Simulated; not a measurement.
# The cost of calculations on C3H11NSi

C3H11NSi (SMILES CCC[SiH2]N) has 16 atoms, and is taken here as neutral and with spin multiplicity 1. A run at the CCSD(T)/def2-SVP level (129 basis functions) took 17 s, on 2 threads of an Arm Neoverse V2.

Neighbour distances include: Si–N 1.76 Å, Si–C 1.90 Å, C–C 1.54 to 1.55 Å, Si–H 1.50 to 1.51 Å. Single points, computed with an electronic-structure code. Hardware for each run: 2 threads of an Arm Neoverse V2.

| Method | Basis | Energy (hartree) | Correlation energy (hartree) | HOMO–LUMO gap (eV) | Dipole (D) | Wall time | Notes |
| --- | --- | --- | --- | --- | --- | --- | --- |
| PBE0 | def2-SVPD (192 functions) | −464.67297 | – | 7.69 | 0.90 | 6.0 s | also forces |
| MP2 | def2-TZVPP (320 functions) | −464.38001 | −0.87750 | – | – | 8.1 s | 9 frozen orbitals |
| CCSD(T) | def2-SVP (129 functions) | −464.00684 | −0.80508 | – | – | 17 s | 9 frozen orbitals |

No ratio to PBE0/def2-SVPD is drawn for MP2/def2-TZVPP or CCSD(T)/def2-SVP, since the runs differ in settings.

Another geometry was used too. Neighbour distances include: Si–N 1.72 Å, Si–C 1.90 Å, C–C 1.52 Å, Si–H 1.46 to 1.47 Å. Single point, computed with an electronic-structure code. Settings: def2-SVP (129 functions); no search from other starts. r²SCAN-D4 took 2.1 s on 2 threads of an Arm Neoverse V2. Result: energy −464.85289 hartree.

The CCSD(T)/def2-SVP run was launched with `dft run input.yaml --threads 2 --pin off --max-ram 4350MiB --events-out events.jsonl --progress --plain --runs-dir runs`.

Each time is the wall time of a single run on a host shared with other jobs, which makes it rough. The program was a development build of December 2026, and later builds may differ in speed. Unless noted, its times include a search for a lower state from other starts. The results hold for the settings shown, and need not be converged.
